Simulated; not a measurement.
The cost of calculations on B2O3

B2O3 (SMILES O1[B-]23[O+]4[O+]2[B-]143) has 5 atoms, and is taken here as neutral and with spin multiplicity 1. A run at the r²SCAN-D4/def2-SVP level (70 basis functions) took 1.9 s, on 1 thread of an Arm Neoverse V1. Every run below took under ten seconds.

Neighbour distances: O–O 1.42 Å, B–O 1.40 to 1.49 Å, B–B 1.70 Å. Single points, computed with an electronic-structure code. Hardware for each run: 1 thread of an Arm Neoverse V1.

Method     Basis                    Energy (hartree)  Wall time  Notes
r²SCAN-D4  def2-SVP (70 functions)  −274.85486        1.9 s      no search from other starts
HF         STO-3G (25 functions)    −270.09844        0.14 s

No cost ratio is given, since the runs differ in settings.

The r²SCAN-D4/def2-SVP run was launched with:
    dft run input.yaml --threads 1 --pin off --max-ram 2610MiB --events-out events.jsonl --progress --plain --runs-dir runs

Times are wall-clock times, each measured once on a shared host, where other jobs can slow it. The times of the program are those of a development build of December 2026. Unless noted, its times include a search for a lower state from other starts. The results hold for the settings shown, and need not be converged.
